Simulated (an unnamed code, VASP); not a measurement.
AgCuI2: results and run times by method

The system is a crystal of composition AgCuI2. A relaxation of cell and atoms at the r²SCAN+rVV10 level (8 atoms, 6×6×2 k mesh) finished in 88 s in the unnamed code, on 4 threads of an Arm Neoverse V1.

Starting cell: 8 atoms, space group P6_3/mmc, edges of 3.965, 3.965 and 14.584 Å, angles of 90°, 90° and 120°, 24.82 Å³ per atom. Relaxation of cell and atoms, computed with the unnamed code. Further output: fields on a grid. Settings: plane waves to 500 eV with PAW; a 6×6×2 k mesh; no spin polarisation. r²SCAN+rVV10 took 88 s on 4 threads of an Arm Neoverse V1. Result: relaxed volume 25.94 Å³/atom, gap 0.39 eV.

The cell is the same as at the start above. Single point with forces and stress, run with VASP 6.6.1. Settings: plane waves to 600 eV with PAW (Ag, Cu, I); a 6×6×2 k mesh; no spin polarisation; PBEsol. Result: gap 0.03 eV, pressure −0.1 GPa, largest force 0.007 eV/Å.

The r²SCAN+rVV10 run was launched with:
    dft run input.yaml --threads 4 --pin off --max-ram 4608MiB --backend cpu --events-out ev --progress --plain --runs-dir out

Times are wall-clock times, each measured once on a host shared with other jobs, which makes it rough. The times of the unnamed code are those of a development build of December 2026. Gaps are read on the k mesh, which can miss the band edges. Results belong to these settings; their convergence is not shown here.
